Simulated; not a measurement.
# ReNCl4: results and run times by method

The system is a crystal of composition ReNCl4. A run at the HSE06 level (6 atoms, 4×4×4 k mesh) took 98 s, on 4 threads of an Arm Neoverse V2. Every run below took under five minutes.

Cell: 6 atoms, space group I4, edges of 6.145 Å, angles of 96.1°, 96.1° and 142°, 22.52 Å³ per atom. Single points with forces, stress and bands on a path, run with an electronic-structure code. Settings: no spin polarisation. Hardware for each run: 4 threads of an Arm Neoverse V2.

| Method | Basis | k mesh | Gap (eV) | Pressure (GPa) | Largest force (eV/Å) | Wall time | Notes |
| --- | --- | --- | --- | --- | --- | --- | --- |
| PBE | PAW, 420 eV | 8×8×8 | 1.01 | 3.1 | 0.871 | 9.8 s |  |
| r²SCAN | PAW, 500 eV | 8×8×8 | 1.18 | 0.9 | 0.058 | 18 s |  |
| HF | PAW, 420 eV | 4×4×4 | 8.87 | 0.8 | 4.706 | 1.9 min | also fields on a grid |
| HSE06 | PAW, 420 eV | 4×4×4 | 1.91 | 0.2 | 0.884 | 98 s |  |
| PBE0 | PAW, 420 eV | 4×4×4 | 2.63 | 0.1 | 0.933 | 97 s |  |

No ratio to PBE is drawn for r²SCAN, HSE06 or PBE0, since the runs differ in settings.

Starting cell: 6 atoms, space group I4, edges of 6.185 Å, angles of 96.2°, 96.2° and 141.5°, 23.19 Å³ per atom. Relaxations of cell and atoms, computed with an electronic-structure code. Settings: a 6×6×6 k mesh; no spin polarisation. Hardware for each run: 4 threads of an Arm Neoverse V2.

| Method | Basis | Relaxed volume (Å³/atom) | Gap (eV) | Wall time |
| --- | --- | --- | --- | --- |
| PBE-D4 | PAW, 420 eV | 22.91 | 0.98 | 20 s |
| r²SCAN+rVV10 | PAW, 500 eV | 22.52 | 1.16 | 60 s |

No cost ratio is given, since the runs differ in settings.

The HSE06 run was launched with `dft run input.yaml --threads 4 --pin off --max-ram 5529MiB --backend cpu --events-out ev --progress --plain --runs-dir out`.

Times are wall-clock times, each measured once on a host shared with other jobs, which makes it rough. The times of the program are those of a development build of December 2026. Gaps are read on the k mesh, which can miss the band edges. The results hold for the settings shown, and need not be converged.
